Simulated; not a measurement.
# What PBE0 and CCSD(T) cost for Si2OI

Si2OI has 4 atoms, and is taken here with a charge of −1 and with spin multiplicity 1. A run at the CCSD(T)/def2-SVPD level (106 basis functions) needed 48 s, on 1 thread of an AMD EPYC (Zen 3). Every run below took under a minute.

Neighbour distances: Si–I 2.99 to 3.00 Å, Si–Si 2.31 Å, Si–O 1.78 to 1.79 Å. Single points, computed with an electronic-structure code. Settings: core potential. Each one ran with 1 thread of an AMD EPYC (Zen 3).
- PBE0 (def2-TZVPD, 185 functions; also forces): 27 s; energy −951.76529 hartree, HOMO–LUMO gap 3.29 eV
- MP2 (def2-TZVPPD, 195 functions; 15 frozen orbitals): 38 s; energy −950.46623 hartree, correlation energy −0.96092 hartree
- CCSD(T) (def2-SVPD, 106 functions; 15 frozen orbitals): 48 s; energy −949.76504 hartree, correlation energy −0.55802 hartree

No ratio to PBE0/def2-TZVPD is drawn for MP2/def2-TZVPPD or CCSD(T)/def2-SVPD, since the runs differ in settings.

The CCSD(T)/def2-SVPD run was launched with `dft run input.yaml --threads 1 --pin off --max-ram 2610MiB --events-out events.jsonl --progress --plain --runs-dir runs`.

Each time is the wall time of a single run on a host shared with other jobs, which makes it rough. The times of the program are those of a development build of December 2026. Unless noted, its times include a search for a lower state from other starts. The results hold for the settings shown, and need not be converged.
